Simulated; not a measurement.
# What PBE and PBE0 cost for Be8O7

Be8O7 has 15 atoms, and is taken here as neutral and with spin multiplicity 1. A run at the PBE0-D4/def2-TZVP level (369 basis functions) took 13 s, on 4 threads of an Arm Neoverse V1, building on an earlier run.

Neighbour distances: Be–O 1.43 to 1.44 Å, Be–Be 2.06 Å. Single points, computed with an electronic-structure code. Settings: def2-TZVP (369 functions); no search from other starts; started from an earlier run. Each one ran with 4 threads of an Arm Neoverse V1.
- PBE-D4 (also forces): 7.5 s; energy −644.89144 hartree, HOMO–LUMO gap 4.41 eV, dipole 0.02 D
- r²SCAN-D4: 10 s; energy −645.36558 hartree, HOMO–LUMO gap 4.94 eV
- PBE0-D4: 13 s; energy −644.91818 hartree, HOMO–LUMO gap 6.19 eV

No ratio to PBE-D4 is drawn for r²SCAN-D4 or PBE0-D4, since the runs differ in settings.

The PBE0-D4 run was launched with `dft run in.yaml --threads 4 --pin off --events-out ev --progress --plain --max-ram 6963MiB`.

Times are wall-clock times, each measured once on a host shared with other jobs, which makes it rough. The times of the program are those of a development build of December 2026. The results hold for the settings shown, and need not be converged.
